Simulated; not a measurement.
# C2H5Ga at 8 levels of theory: results, times and hardware

C2H5Ga has 8 atoms, and is taken here with a charge of +1 and with spin multiplicity 2. A run at the CCSD(T)/def2-TZVPP level (180 basis functions) needed 1.8 min, on 4 threads of an Arm Neoverse V2. Every run below took under five minutes.

Neighbour distances: Ga–C 1.95 Å, C–C 1.33 Å, Ga–H 1.57 Å, C–H 1.09 Å. Single points, computed with an electronic-structure code. Settings: unrestricted. Hardware for each run: 4 threads of an Arm Neoverse V2.

| Method | Basis | Energy (hartree) | Correlation energy (hartree) | Wall time | Notes |
| --- | --- | --- | --- | --- | --- |
| PBE-D4 | def2-TZVPP (180 functions) | −2003.28473 | – | 6.5 s |  |
| r²SCAN-D4 | def2-TZVPP (180 functions) | −2003.62283 | – | 24 s |  |
| B3LYP-D4 | def2-TZVPP (180 functions) | −2003.74612 | – | 18 s |  |
| PBE0-D4 | def2-TZVPP (180 functions) | −2003.32751 | – | 31 s |  |
| ωB97M-V | def2-TZVPP (180 functions) | −2003.52122 | – | 66 s |  |
| B2PLYP | def2-TZVPP (180 functions) | −2003.22927 | – | 21 s | 11 frozen orbitals |
| MP2 | def2-QZVPP (353 functions) | −2002.36004 | −0.75823 | 44 s | 11 frozen orbitals |
| CCSD(T) | def2-TZVPP (180 functions) | −2002.10259 | −0.54558 | 1.8 min | 11 frozen orbitals |

No ratio to PBE-D4/def2-TZVPP is drawn for the higher levels, because of different settings or searches for a lower state.

The CCSD(T)/def2-TZVPP run was launched with `dft run in.yaml --threads 4 --pin off --events-out ev --progress --plain --max-ram 10444MiB`.

Each time is the wall time of a single run on a shared host, where other jobs can slow it. The program was a development build of December 2026, and later builds may differ in speed. Unless noted, its times include a search for a lower state from other starts. The results hold for the settings shown, and need not be converged.
